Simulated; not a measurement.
SnSiHSF: results and run times by method

SnSiHSF has 5 atoms, and is taken here as neutral and with spin multiplicity 3, which need not be its ground state. A run at the PBE0/def2-TZVPD level (194 basis functions) took 11 s, on 2 threads of an Arm Neoverse V1. Every run below took under a minute.

Neighbour distances include: Sn–S 2.52 Å, Sn–Si 2.59 Å, Si–S 2.15 Å, Si–F 1.64 Å. Single point, computed with an electronic-structure code. Settings: def2-TZVPD (194 functions); unrestricted; core potential. PBE0 took 11 s on 2 threads of an Arm Neoverse V1. Result: energy −1002.21524 hartree.

Another geometry was used too. Neighbour distances include: Sn–S 2.37 Å, Sn–Si 2.55 Å, Si–S 2.31 Å, Si–F 1.63 Å. Single point, computed with an electronic-structure code. Settings: def2-SVP (81 functions); unrestricted; no search from other starts; core potential. r²SCAN-D4 took 3.3 s on 2 threads of an Arm Neoverse V1. Result: energy −1002.14278 hartree.

The PBE0/def2-TZVPD run was launched with:
    dft run input.yaml --threads 2 --pin off --max-ram 4350MiB --events-out events.jsonl --progress --plain --runs-dir runs

Times are wall-clock times, each measured once on a shared host, where other jobs can slow it. The program was a development build of December 2026, and later builds may differ in speed. Unless noted, its times include a search for a lower state from other starts. Results belong to these settings; their convergence is not shown here.
